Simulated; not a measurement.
# How long does r²SCAN0 take for C4H10AlGaSe?

C4H10AlGaSe has 17 atoms, and is taken here with a charge of +1 and with spin multiplicity 2. A run at the r²SCAN0/aug-pcseg-2 level (582 basis functions) took 36 s, on one NVIDIA H100 GPU and 2 threads of an AMD EPYC 7R13 (Zen 3). Every run below took under a minute.

Neighbour distances include: Ga–Se 2.54 Å, Ga–Al 2.92 Å, C–Se 1.95 to 2.01 Å, Ga–C 1.99 Å. The geometry need not be a minimum. Single point, computed with an electronic-structure code. Settings: def2-mTZVP (200 functions); restricted open-shell. BCCD(T) (27 frozen orbitals) took 26 s on one NVIDIA H100 GPU and 2 threads of an AMD EPYC 7R13 (Zen 3). Result: energy −4723.06974 hartree, correlation energy −1.09162 hartree.

The T1 diagnostic reaches 0.048, so coupled cluster is less dependable here than usual. A busy host probably lengthened the run of BCCD(T).

Another geometry was used too. Neighbour distances include: Ga–Se 2.78 Å, Ga–Al 2.91 Å, C–Se 2.06 to 2.11 Å, Ga–C 1.88 Å. The geometry need not be a minimum. Single point, run with an electronic-structure code. Settings: aug-pcseg-2 (582 functions); unrestricted; no search from other starts; scalar-relativistic. r²SCAN0 took 36 s on one NVIDIA H100 GPU and 2 threads of an AMD EPYC 7R13 (Zen 3). Result: energy −4764.45814 hartree.

The r²SCAN0/aug-pcseg-2 run was launched with `dft run in.yaml --threads 2 --pin off --events-out ev --progress --plain --max-ram 32768MiB --backend cuda --devices 0, --max-vram 18GiB`.

Times are wall-clock times, each measured once on a host shared with other jobs, which makes it rough. Other jobs may have used the GPU too. The program was a development build of December 2026, and later builds may differ in speed. Unless noted, its times include a search for a lower state from other starts. Results belong to these settings; their convergence is not shown here.
